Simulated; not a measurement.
# CBClF4 at 3 levels of theory: results, times and hardware

CBClF4 (SMILES FB(Cl)C(F)(F)F) has 7 atoms, and is taken here as neutral and with spin multiplicity 1. A geometry optimisation at the B3LYP-D4/def2-SVP level (102 basis functions) took 27 s, on 1 thread of an Arm Neoverse V2.

Neighbour distances at the start: B–Cl 1.74 Å, C–F 1.35 to 1.36 Å, B–F 1.32 Å, B–C 1.62 Å. Geometry optimisations, run with an electronic-structure code. Settings: def2-SVP (102 functions).

| Method | Energy (hartree) | Dipole (D) | Wall time | Hardware |
| --- | --- | --- | --- | --- |
| LDA | −917.51900 | 1.05 | 19 s | 1 thread, Arm Neoverse N1 |
| PBE-D4 | −921.50015 | 1.04 | 12 s | 1 thread, Arm Neoverse V2 |
| B3LYP-D4 | −922.15623 | 1.16 | 27 s | 1 thread, Arm Neoverse V2 |

No ratio to PBE-D4 is drawn for B3LYP-D4, because of possibly different numbers of steps.

The B3LYP-D4 run was launched with `dft run input.yaml --threads 1 --pin off --max-ram 2560MiB --backend cpu --events-out ev --progress --plain --runs-dir out`.

Each time is the wall time of a single run on a shared host, where other jobs can slow it. The times of the program are those of a development build of December 2026. Unless noted, its times include a search for a lower state from other starts. The results hold for the settings shown, and need not be converged.
